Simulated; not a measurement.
# C4H7NO3S: results and run times by method

C4H7NO3S (SMILES COC(OC=O)C(N)=S) has 16 atoms, and is taken here as neutral and with spin multiplicity 1. A run at the CCSD(T)/def2-SVP level (165 basis functions) needed 95 s, on 4 threads of an Arm Neoverse V1. Every run below took under five minutes.

Neighbour distances include: C–S 1.65 Å, C–O 1.20 to 1.44 Å, C–N 1.34 Å, C–C 1.53 Å. Single points, run with an electronic-structure code. Hardware for each run: 4 threads of an Arm Neoverse V1.
- PBE0 (def2-SVPD, 252 functions; also forces): 11 s; energy −834.21790 hartree, HOMO–LUMO gap 5.04 eV, dipole 4.81 D
- MP2 (def2-TZVPP, 388 functions; 13 frozen orbitals): 16 s; energy −834.02280 hartree, correlation energy −1.72797 hartree
- CCSD(T) (def2-SVP, 165 functions; 13 frozen orbitals): 95 s; energy −833.12725 hartree, correlation energy −1.48038 hartree

No ratio to PBE0/def2-SVPD is drawn for MP2/def2-TZVPP or CCSD(T)/def2-SVP, since the runs differ in settings.

Another geometry was used too. Neighbour distances include: C–S 1.63 Å, C–O 1.20 to 1.46 Å, C–N 1.34 Å, C–C 1.52 Å. Single point, computed with an electronic-structure code. Settings: def2-SVP (165 functions); no search from other starts. r²SCAN-D4 took 3.3 s on 4 threads of an Arm Neoverse V1. Result: energy −834.54141 hartree.

The CCSD(T)/def2-SVP run was launched with `dft run input.yaml --threads 4 --pin off --max-ram 7830MiB --events-out events.jsonl --progress --plain --runs-dir runs`.

Each time is the wall time of a single run on a shared host, where other jobs can slow it. The program was a development build of December 2026, and later builds may differ in speed. Unless noted, its times include a search for a lower state from other starts. The results hold for the settings shown, and need not be converged.
